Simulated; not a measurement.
# The cost of calculations on CaTi23O48

The system is a supercell of composition CaTi23O48. A run at the HSE06 level (72 atoms, 1×1×1 shifted k mesh) took 16 s, on one NVIDIA GB200 GPU and 8 threads of an Arm Neoverse V2. Every run below took under a minute.

Cell: 72 atoms, edges of 9.183, 9.183 and 8.817 Å, angles of 90°, 10.33 Å³ per atom. Single point with forces, populations and analysis of states, computed with an electronic-structure code. Settings: plane waves to 420 eV with PAW; a 1×1×1 shifted k mesh; no spin polarisation; symmetry off. HSE06 took 16 s on one NVIDIA GB200 GPU and 8 threads of an Arm Neoverse V2. Result: gap 0.56 eV, largest force 0.431 eV/Å.

At one k point in this cell, the results of HSE06 may be off.

Starting cell: 72 atoms, edges of 9.183, 9.183 and 8.817 Å, angles of 90°, 10.33 Å³ per atom. Its atoms' positions may differ from those above. Relaxation of the atoms, run with an electronic-structure code. Further output: populations. Settings: plane waves to 420 eV with PAW; a 1×1×1 shifted k mesh; no spin polarisation; symmetry off. PBEsol took 4.6 s on one NVIDIA GB200 GPU and 8 threads of an Arm Neoverse V2. Result: gap 0.33 eV.

The HSE06 run was launched with `dft run in.yaml --threads 8 --pin off --max-ram 118750MiB --runs-dir r --events-out ev --progress --plain --backend cuda --devices 0, --max-vram 170GiB`.

Times are wall-clock times, each measured once on a shared host, where other jobs can slow it. Other jobs may have used the GPU too. The times of the program are those of a development build of December 2026. Gaps lie between the cell's highest filled and lowest empty level on the k mesh. The 1×1×1 mesh is coarse, and a denser one would cost more. The results hold for the settings shown, and need not be converged.
